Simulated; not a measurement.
In9Sb9H24: results and run times by method

In9Sb9H24 has 42 atoms, and is taken here as neutral and with spin multiplicity 3, which need not be its ground state. A run at the PBE0-D4/def2-TZVP level (1044 basis functions) took 43 s, on one NVIDIA H100 GPU and 5 threads of an AMD EPYC 7R13 (Zen 3).

Neighbour distances: In–Sb 2.85 to 2.96 Å, Sb–H 1.72 Å, In–H 1.74 to 1.75 Å. Single points, run with an electronic-structure code. Settings: def2-TZVP (1044 functions); unrestricted; no search from other starts; density fitting; core potential. Hardware for each run: one NVIDIA H100 GPU and 5 threads of an AMD EPYC 7R13 (Zen 3).

Method   Energy (hartree)  Wall time  Notes
PBE-D4   −3888.21510       35 s       started from an earlier run
PBE0-D4  −3888.32402       43 s

No ratio is drawn from the two times, since the runs differ in settings.

The PBE0-D4 run was launched with:
    dft run in.yaml --threads 5 --pin off --events-out ev --progress --plain --max-ram 66560MiB --backend cuda --devices 0, --max-vram 37GiB

Times are wall-clock times, each measured once on a shared host, where other jobs can slow it. Other jobs may have used the GPU too. The times of the program are those of a development build of December 2026. Results belong to these settings; their convergence is not shown here.
